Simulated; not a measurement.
# CH6LiSbSi: results and run times by method

CH6LiSbSi has 10 atoms, and is taken here as neutral and with spin multiplicity 3, which need not be its ground state. A run at the PBE0/def2-TZVPD level (207 basis functions) needed 25 s, on 2 threads of an Arm Neoverse V2. Every run below took under a minute.

Neighbour distances include: Si–Sb 2.68 Å, Li–Sb 2.89 Å, Si–C 1.82 Å, Li–Si 2.77 Å. Single point, run with an electronic-structure code. Settings: def2-TZVPD (207 functions); unrestricted; core potential. PBE0 took 25 s on 2 threads of an Arm Neoverse V2. Result: energy −578.69098 hartree.

Another geometry was used too. Neighbour distances include: Si–Sb 2.71 Å, Li–Sb 2.88 Å, Si–C 1.82 Å, Li–Si 2.77 Å. Single point, computed with an electronic-structure code. Settings: def2-SVP (97 functions); unrestricted; no search from other starts; core potential. r²SCAN-D4 took 4.5 s on 2 threads of an Arm Neoverse V2. Result: energy −578.75752 hartree.

The PBE0/def2-TZVPD run was launched with `dft run input.yaml --threads 2 --pin off --max-ram 4350MiB --events-out events.jsonl --progress --plain --runs-dir runs`.

Times are wall-clock times, each measured once on a host shared with other jobs, which makes it rough. The program was a development build of December 2026, and later builds may differ in speed. Unless noted, its times include a search for a lower state from other starts. Results belong to these settings; their convergence is not shown here.
